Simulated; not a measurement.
# Timings for CHNO3S: PBE, B3LYP and more

CHNO3S (SMILES N=C=O.O=S=O) has 7 atoms, and is taken here as neutral and with spin multiplicity 1. A geometry optimisation at the B3LYP-D4/def2-TZVPP level (211 basis functions) needed 50 s, on 4 threads of an Arm Neoverse V1. Every run below took under five minutes.

Neighbour distances at the start: S–O 1.48 to 1.49 Å, C–O 1.18 Å, C–N 1.22 Å, N–H 1.03 Å. No bond of normal length joins CHNO and SO2, which come within 2.01 Å. Geometry optimisations, run with an electronic-structure code.
- PBE-D4 (def2-SVP, 93 functions): 6.8 s on 4 threads of an Intel Xeon Platinum 8175M (Skylake); energy −716.43511 hartree, dipole 4.57 D
- r²SCAN-D4 (def2-TZVPP, 211 functions): 50 s on 4 threads of an Arm Neoverse V1; energy −717.29393 hartree, dipole 4.16 D
- HF (6-31G*, 96 functions): 35 s on 4 threads of an Intel Xeon Platinum 8175M (Skylake); energy −714.93593 hartree, dipole 5.17 D
- B3LYP-D4 (def2-TZVPP, 211 functions): 50 s on 4 threads of an Arm Neoverse V1; energy −717.49337 hartree, dipole 4.45 D
- PBE0-D4 (def2-TZVPP, 211 functions): 77 s on 4 threads of an Arm Neoverse V1; energy −716.98876 hartree, dipole 4.48 D

No ratio to PBE-D4/def2-SVP is drawn for r²SCAN-D4/def2-TZVPP, B3LYP-D4/def2-TZVPP or PBE0-D4/def2-TZVPP, since the runs differ in hardware and settings.

The B3LYP-D4/def2-TZVPP run was launched with `dft run input.yaml --threads 4 --pin off --max-ram 10240MiB --backend cpu --events-out ev --progress --plain --runs-dir out`.

Each time is the wall time of a single run on a host shared with other jobs, which makes it rough. The program was a development build of December 2026, and later builds may differ in speed. Unless noted, its times include a search for a lower state from other starts. The results hold for the settings shown, and need not be converged.
